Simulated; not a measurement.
# How long does CCSD(T) take for C3H4O2?

C3H4O2 (SMILES C=CC(=O)O) has 9 atoms, and is taken here as neutral and with spin multiplicity 1. A run at the CCSD(T)/def2-TZVPP level (211 basis functions) needed 18 s, on 4 threads of an AMD EPYC 9R45 (Zen 5). Every run below took under five minutes.

Neighbour distances: C–O 1.20 to 1.35 Å, C–C 1.33 to 1.47 Å, O–H 0.97 Å, C–H 1.08 Å. Single points, run with an electronic-structure code. Each one ran with 4 threads of an AMD EPYC 9R45 (Zen 5).

| Method | Basis | Energy (hartree) | Correlation energy (hartree) | HOMO–LUMO gap (eV) | Dipole (D) | Wall time | Notes |
| --- | --- | --- | --- | --- | --- | --- | --- |
| LDA | def2-TZVPP (211 functions) | −265.13295 | – | 3.94 | – | 1.1 s |  |
| BLYP-D4 | def2-TZVPP (211 functions) | −267.22692 | – | 4.03 | – | 0.55 s |  |
| B97M-V | def2-TZVPP (211 functions) | −267.23785 | – | 4.70 | – | 1.6 s |  |
| r²SCAN-D4 | def2-TZVPP (211 functions) | −267.13884 | – | 4.47 | 2.16 | 1.1 s | also forces |
| HSE06-D4 | def2-TZVPP (211 functions) | −266.96903 | – | 5.87 | – | 0.75 s |  |
| PBE0-D4 | def2-TZVPP (211 functions) | −266.98250 | – | 6.67 | – | 0.65 s |  |
| r²SCANh-D4 | def2-TZVPP (211 functions) | −267.12244 | – | 5.48 | – | 1.0 s |  |
| PBE-QIDH | def2-TZVPP (211 functions) | −266.93486 | – | – | – | 1.3 s | 5 frozen orbitals |
| MP2 | def2-QZVPP (405 functions) | −266.78672 | −1.00548 | – | – | 6.0 s | 5 frozen orbitals |
| RPA@PBE | def2-TZVPP (211 functions) | −267.17835 | −1.46611 | – | – | 1.2 s | 5 frozen orbitals |
| CCSD(T) | def2-TZVPP (211 functions) | −266.76735 | −0.99794 | – | – | 18 s | 5 frozen orbitals |

At the same numerical settings on the same kind of machine, PBE-QIDH/def2-TZVPP took about 0.81 times as long as B97M-V/def2-TZVPP, RPA@PBE/def2-TZVPP about 0.75 times and CCSD(T)/def2-TZVPP about 11 times. A ratio under one can come from fewer iterations or a quieter host. No ratio to B97M-V/def2-TZVPP is drawn for HSE06-D4/def2-TZVPP, PBE0-D4/def2-TZVPP or MP2/def2-QZVPP, because of different settings or a very short run.

Neighbour distances at the start: C–O 1.22 to 1.36 Å, C–C 1.34 to 1.49 Å, O–H 0.98 Å, C–H 1.10 Å. Geometry optimisations, run with an electronic-structure code. Each one ran with 4 threads of an Intel Xeon at 2.5 GHz (Skylake/Cascade Lake).

| Method | Basis | Energy (hartree) | Dipole (D) | Wall time |
| --- | --- | --- | --- | --- |
| PBE-D4 | def2-SVP (90 functions) | −266.67137 | 1.34 | 18 s |
| r²SCAN-D4 | def2-TZVPP (211 functions) | −267.13962 | 1.56 | 36 s |
| B3LYP-D4 | def2-TZVPP (211 functions) | −267.29401 | 1.58 | 61 s |

No ratio to PBE-D4/def2-SVP is drawn for r²SCAN-D4/def2-TZVPP or B3LYP-D4/def2-TZVPP, since the runs differ in settings.

The CCSD(T)/def2-TZVPP run was launched with `dft run in.yaml --threads 4 --pin off --events-out ev --progress --plain --max-ram 10444MiB`.

Each time is the wall time of a single run on a shared host, where other jobs can slow it. The times of the program are those of a development build of December 2026. Unless noted, its times include a search for a lower state from other starts. Results belong to these settings; their convergence is not shown here.
